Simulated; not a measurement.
# What PBE0 and CCSD(T) cost for CH5NOSW

CH5NOSW (SMILES [CH3][W]([NH2])(=[O])=[S]) has 10 atoms, and is taken here as neutral and with spin multiplicity 3, which need not be its ground state. A run at the CCSD(T)/def2-SVP level (117 basis functions) needed 2.9 min, on 2 threads of an Arm Neoverse V2.

Neighbour distances include: W–S 2.36 Å, W–O 1.70 Å, W–N 1.95 Å, W–C 2.11 Å. Single points, run with an electronic-structure code. Settings: unrestricted; core potential. Each run used 2 threads of an Arm Neoverse V2.
- MP2 (def2-TZVPP, 261 functions; 8 frozen orbitals): 68 s; energy −635.42028 hartree, correlation energy −1.25580 hartree
- CCSD(T) (def2-SVP, 117 functions; 8 frozen orbitals): 2.9 min; energy −634.79524 hartree, correlation energy −1.00691 hartree

No cost ratio is given, since the runs differ in settings.

Another geometry was used too. Neighbour distances include: W–S 2.15 Å, W–O 1.70 Å, W–N 1.93 Å, W–C 2.11 Å. Single point, run with an electronic-structure code. Settings: def2-TZVPD (248 functions); unrestricted; core potential. PBE0 took 64 s on 2 threads of an Arm Neoverse V2. Result: energy −636.15819 hartree.

The CCSD(T)/def2-SVP run was launched with `dft run input.yaml --threads 2 --pin off --max-ram 5220MiB --events-out events.jsonl --progress --plain --runs-dir runs`.

Each time is the wall time of a single run on a shared host, where other jobs can slow it. The times of the program are those of a development build of December 2026. Unless noted, its times include a search for a lower state from other starts. Results belong to these settings; their convergence is not shown here.
